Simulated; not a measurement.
Ge3S6: results and run times by method

Ge3S6 has 9 atoms, and is taken here as neutral and with spin multiplicity 3, which need not be its ground state. A run at the PBE0-D4/def2-TZVP level (366 basis functions) finished in 2.6 min, on 4 threads of an Arm Neoverse V1. Every run below took under ten minutes.

Neighbour distances: Ge–S 2.02 to 2.21 Å. Single points, run with an electronic-structure code. Settings: def2-TZVP (366 functions); unrestricted; no search from other starts. Each run used 4 threads of an Arm Neoverse V1.

Method     Energy (hartree)  Wall time  Notes
PBE-D4     −8618.45949       81 s       started from an earlier run
r²SCAN-D4  −8620.19602       7.5 min    started from an earlier run
PBE0-D4    −8618.76565       2.6 min

No ratio to PBE-D4 is drawn for r²SCAN-D4 or PBE0-D4, because of different settings or a start from an earlier run.

The PBE0-D4 run was launched with:
    dft run in.yaml --threads 4 --pin off --events-out ev --progress --plain --max-ram 6963MiB

Each time is the wall time of a single run on a host shared with other jobs, which makes it rough. The times of the program are those of a development build of December 2026. Results belong to these settings; their convergence is not shown here.
